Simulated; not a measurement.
What r²SCAN and CCSD(T) cost for C4H5FSe

C4H5FSe (SMILES FC1=CCC[Se]1) has 11 atoms, and is taken here as neutral and with spin multiplicity 1. A run at the CCSD(T)/def2-SVP level (127 basis functions) took 26 s, on 2 threads of an Intel Xeon at 2.7 GHz.

Neighbour distances: C–Se 1.91 to 1.97 Å, C–F 1.32 Å, C–C 1.33 to 1.53 Å, C–H 1.09 to 1.11 Å. Single points, computed with an electronic-structure code. Each one ran with 2 threads of an Intel Xeon at 2.7 GHz.

Method   Basis                       Energy (hartree)  Correlation energy (hartree)  Wall time  Notes
MP2      def2-TZVPP (273 functions)  −2654.89826       −1.17128                      12 s       14 frozen orbitals
CCSD(T)  def2-SVP (127 functions)    −2654.15362       −1.02383                      26 s       14 frozen orbitals

No cost ratio is given, since the runs differ in settings.

Another geometry was used too. Neighbour distances: C–Se 1.90 to 1.98 Å, C–F 1.33 Å, C–C 1.32 to 1.53 Å, C–H 1.08 to 1.09 Å. Single point, run with an electronic-structure code. Settings: def2-SVP (127 functions); no search from other starts. r²SCAN-D4 took 4.2 s on 2 threads of an Intel Xeon at 2.7 GHz. Result: energy −2656.17257 hartree.

The CCSD(T)/def2-SVP run was launched with:
    dft run input.yaml --threads 2 --pin off --max-ram 4350MiB --events-out events.jsonl --progress --plain --runs-dir runs

Times are wall-clock times, each measured once on a host shared with other jobs, which makes it rough. The times of the program are those of a development build of December 2026. Unless noted, its times include a search for a lower state from other starts. The results hold for the settings shown, and need not be converged.
